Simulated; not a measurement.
# MnNi2Zn at 2 levels of theory: results, times and hardware

The system is a crystal of composition MnNi2Zn. A relaxation of cell and atoms at the r²SCAN level (4 atoms, 14×14×14 k mesh) finished in 8.5 min, on 1 thread of an Arm Neoverse N1. Every run below took under ten minutes.

Starting cell: 4 atoms, space group Fm-3m, edges of 4.069 Å, angles of 60°, 11.91 Å³ per atom. Relaxations of cell and atoms, run with an electronic-structure code. Further output: populations. Settings: a 14×14×14 k mesh; spin-polarised.
- PBE (plane waves to 420 eV with PAW): 2.3 min on 1 thread of an Arm Neoverse V1; relaxed volume 12.12 Å³/atom, no gap, net moment 4.49 μB
- r²SCAN (plane waves to 500 eV with PAW): 8.5 min on 1 thread of an Arm Neoverse N1; relaxed volume 11.90 Å³/atom, no gap, net moment 4.99 μB

No ratio is drawn from the two times, since the runs differ in hardware and settings.

The r²SCAN run was launched with `dft run input.yaml --threads 1 --pin off --max-ram 2560MiB --backend cpu --events-out ev --progress --plain --runs-dir out`.

Each time is the wall time of a single run on a shared host, where other jobs can slow it. The times of the program are those of a development build of December 2026. With spin, its times can include a search for a lower state. Some runs may not have reached the lowest state. The results hold for the settings shown, and need not be converged.
